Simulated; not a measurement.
# What PBE and HSE06 cost for BeGeAs2

The system is a crystal of composition BeGeAs2. A run at the HSE06 level (4 atoms, 4×4×4 k mesh) took 89 s, on 2 threads of an Arm Neoverse V1. Every run below took under five minutes.

Cell: 4 atoms, space group P-4m2, edges of 3.842, 3.842 and 5.360 Å, angles of 90°, 19.78 Å³ per atom. Single points with forces, stress and bands on a path, computed with an electronic-structure code. Settings: no spin polarisation. Hardware for each run: 2 threads of an Arm Neoverse V1.

| Method | Basis | k mesh | Gap (eV) | Pressure (GPa) | Largest force (eV/Å) | Wall time | Notes |
| --- | --- | --- | --- | --- | --- | --- | --- |
| PBE | PAW, 420 eV | 6×6×6 | 0.09 | 2.1 | 0.280 | 9.6 s |  |
| r²SCAN | PAW, 500 eV | 6×6×6 | 0.34 | 0.0 | 0.000 | 12 s |  |
| HSE06 | PAW, 420 eV | 4×4×4 | 0.73 | −0.1 | 0.002 | 89 s | also fields on a grid |
| PBE0 | PAW, 420 eV | 4×4×4 | 1.38 | −0.2 | 0.024 | 90 s |  |

No ratio to PBE is drawn for r²SCAN, HSE06 or PBE0, since the runs differ in settings.

The starting cell is the same as above. Relaxation of cell and atoms, run with an electronic-structure code. Settings: plane waves to 420 eV with PAW; a 4×4×4 k mesh; no spin polarisation. HSE06 took 2.3 min on 2 threads of an Arm Neoverse V1. Result: relaxed volume 19.75 Å³/atom, gap 0.76 eV.

Starting cell: 4 atoms, space group P-4m2, edges of 3.880, 3.880 and 5.396 Å, angles of 90°, 20.30 Å³ per atom. Relaxations of cell and atoms, computed with an electronic-structure code. Settings: a 6×6×4 k mesh; no spin polarisation. Each run used 2 threads of an Arm Neoverse V1.

| Method | Basis | Relaxed volume (Å³/atom) | Gap (eV) | Wall time |
| --- | --- | --- | --- | --- |
| PBEsol | PAW, 420 eV | 19.57 | none | 15 s |
| r²SCAN | PAW, 500 eV | 19.78 | 0.34 | 32 s |

No cost ratio is given, since the runs differ in settings.

The HSE06 (single point) run was launched with `dft run input.yaml --threads 2 --pin off --max-ram 2211MiB --backend cpu --events-out ev --progress --plain --runs-dir out`.

Each time is the wall time of a single run on a host shared with other jobs, which makes it rough. The program was a development build of December 2026, and later builds may differ in speed. Gaps are read on the k mesh, which can miss the band edges. Results belong to these settings; their convergence is not shown here.
